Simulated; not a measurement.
# How long does HSE06 take for ZnGa96N96?

The system is a supercell of composition ZnGa96N96 with a charge of +2 per cell. A run at the HSE06 level (193 atoms, 1×1×1 shifted k mesh) took 3.8 min, on one NVIDIA GB200 GPU and 8 threads of an Arm Neoverse V2. Every run below took under five minutes.

Cell: 193 atoms, edges of 12.731, 16.538 and 10.371 Å, angles of 90°, 11.31 Å³ per atom. Single point with forces, populations and analysis of states, computed with an electronic-structure code. Settings: plane waves to 420 eV with PAW; a 1×1×1 shifted k mesh; no spin polarisation; symmetry off. HSE06 took 3.8 min on one NVIDIA GB200 GPU and 8 threads of an Arm Neoverse V2. Result: gap 3.84 eV, largest force 0.158 eV/Å.

Starting cell: 193 atoms, edges of 12.731, 16.538 and 10.371 Å, angles of 90°, 11.31 Å³ per atom. Its atoms' positions may differ from those above. Relaxation of the atoms, run with an electronic-structure code. Further output: populations. Settings: plane waves to 420 eV with PAW; a 1×1×1 shifted k mesh; no spin polarisation; symmetry off. PBEsol took 14 s on one NVIDIA GB200 GPU and 8 threads of an Arm Neoverse V2. Result: gap 2.57 eV.

The HSE06 run was launched with `dft run in.yaml --threads 8 --pin off --max-ram 118750MiB --runs-dir r --events-out ev --progress --plain --backend cuda --devices 0, --max-vram 170GiB`.

Times are wall-clock times, each measured once on a host shared with other jobs, which makes it rough. Other jobs may have used the GPU too. The program was a development build of December 2026, and later builds may differ in speed. Gaps lie between the cell's highest filled and lowest empty level on the k mesh. Results belong to these settings; their convergence is not shown here.
